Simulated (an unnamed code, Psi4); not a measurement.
# How long does CCSD(T) take for C3H7Ga?

C3H7Ga has 11 atoms, and is taken here as neutral and with spin multiplicity 1. A run at the CCSD(T)/def2-TZVPP level (239 basis functions) needed 1.8 min in the unnamed code, on 4 threads of an Arm Neoverse V2.

Neighbour distances: Ga–C 2.03 to 2.29 Å, C–C 1.35 to 1.46 Å, Ga–H 1.56 Å, C–H 1.08 to 1.09 Å. Single points, run with the unnamed code. Each one ran with 4 threads of an Arm Neoverse V2.

| Method | Basis | Energy (hartree) | Correlation energy (hartree) | HOMO–LUMO gap (eV) | Dipole (D) | Wall time | Notes |
| --- | --- | --- | --- | --- | --- | --- | --- |
| BLYP-D4 | def2-TZVPP (239 functions) | −2043.40296 | – | 4.27 | – | 1.7 s |  |
| revPBE-D4 | def2-TZVPP (239 functions) | −2043.23395 | – | 4.34 | – | 1.7 s |  |
| B97M-V | def2-TZVPP (239 functions) | −2043.02485 | – | 4.68 | – | 7.5 s |  |
| r²SCAN-D4 | def2-TZVPP (239 functions) | −2043.30209 | – | 4.71 | 1.03 | 3.8 s | also forces |
| HSE06-D4 | def2-TZVPP (239 functions) | −2042.97976 | – | 5.41 | – | 2.7 s |  |
| PBE0-D4 | def2-TZVPP (239 functions) | −2042.98843 | – | 6.17 | – | 2.4 s |  |
| ωB97X-V | def2-TZVPP (239 functions) | −2043.17162 | – | 10.30 | – | 6.5 s |  |
| PBE-QIDH | def2-TZVPP (239 functions) | −2042.62721 | – | – | – | 4.5 s | 12 frozen orbitals |
| MP2 | def2-QZVPP (470 functions) | −2041.99347 | −1.02562 | – | – | 20 s | 12 frozen orbitals |
| RPA@PBE | def2-TZVPP (239 functions) | −2042.09278 | −1.22969 | – | – | 4.3 s | 12 frozen orbitals |
| CCSD(T) | def2-TZVPP (239 functions) | −2041.73279 | −0.81061 | – | – | 1.8 min | 12 frozen orbitals |

With matching settings and hardware, PBE-QIDH/def2-TZVPP took about 2.6 times as long as BLYP-D4/def2-TZVPP, RPA@PBE/def2-TZVPP about 2.5 times and CCSD(T)/def2-TZVPP about 64 times. No ratio to BLYP-D4/def2-TZVPP is drawn for r²SCAN-D4/def2-TZVPP or MP2/def2-QZVPP, since the runs differ in settings.

Another geometry was used too. Neighbour distances: Ga–C 2.02 to 2.30 Å, C–C 1.35 to 1.46 Å, Ga–H 1.56 Å, C–H 1.08 to 1.09 Å. Single points, run with Psi4 1.11. Settings: density fitting. Each one ran with 2 threads of an Intel Xeon Platinum 8259CL (Cascade Lake).

| Method | Basis | Energy (hartree) | Correlation energy (hartree) | HOMO–LUMO gap (eV) | Dipole (D) | Notes |
| --- | --- | --- | --- | --- | --- | --- |
| PBE-D4 | def2-TZVPP (239 functions) | −2042.93071 | – | 4.32 | 1.00 |  |
| r²SCAN-D4 | def2-TZVPP (239 functions) | −2043.30217 | – | 4.70 | 1.03 |  |
| ωB97M-V | def2-TZVPP (239 functions) | −2043.20909 | – | 10.00 | 0.94 |  |
| MP2 | def2-QZVPP (470 functions) | −2041.99313 | −1.02530 | – | – | 12 frozen orbitals; density fitting for correlation |
| CCSD(T) | def2-TZVPP (239 functions) | −2041.73316 | −0.81099 | – | – | 12 frozen orbitals; density fitting for correlation |

No ratio to PBE-D4/def2-TZVPP is drawn for the higher levels, since the runs differ in settings.

The CCSD(T)/def2-TZVPP (unnamed code) run was launched with `dft run in.yaml --threads 4 --pin off --events-out ev --progress --plain --max-ram 10444MiB`.

Each time is the wall time of a single run on a host shared with other jobs, which makes it rough. The times of the unnamed code are those of a development build of December 2026. Unless noted, its times include a search for a lower state from other starts. Results belong to these settings; their convergence is not shown here.
